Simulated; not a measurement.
# MgSi63C64: results and run times by method

The system is a supercell of composition MgSi63C64 with a charge of −1 per cell. A run at the HSE06 level (128 atoms, 1×1×1 shifted k mesh) finished in 80 s, on one NVIDIA H100 GPU and 4 threads of an AMD EPYC 7R13 (Zen 3), building on an earlier run. Every run below took under five minutes.

Cell: 128 atoms, edges of 12.388 Å, angles of 60°, 10.50 Å³ per atom. Single points with forces, computed with an electronic-structure code. Settings: spin-polarised; total moment held. Each run used one NVIDIA H100 GPU and 4 threads of an AMD EPYC 7R13 (Zen 3).
- PBE (plane waves to 420 eV with PAW (an earlier set); 2×2×2 shifted mesh; started from an earlier run; also populations, field gradients and analysis of states): 31 s; no gap, largest force 0.286 eV/Å, net moment 1.00 μB
- r²SCAN (plane waves to 500 eV with PAW (an earlier set); 2×2×2 shifted mesh): 22 s; no gap, largest force 0.202 eV/Å, net moment 1.00 μB
- HSE06 (plane waves to 420 eV with PAW (an earlier set); 1×1×1 shifted mesh; started from an earlier run; also populations, field gradients and analysis of states): 80 s; largest force 0.434 eV/Å

No ratio to PBE is drawn for r²SCAN or HSE06, since the runs differ in settings. At one k point in this cell, the results of HSE06 may be off.

Each time is the wall time of a single run on a host shared with other jobs, which makes it rough. Other jobs may have used the GPU too. The times of the program are those of a development build of December 2026. With spin, its times can include a search for a lower state. Results belong to these settings; their convergence is not shown here.
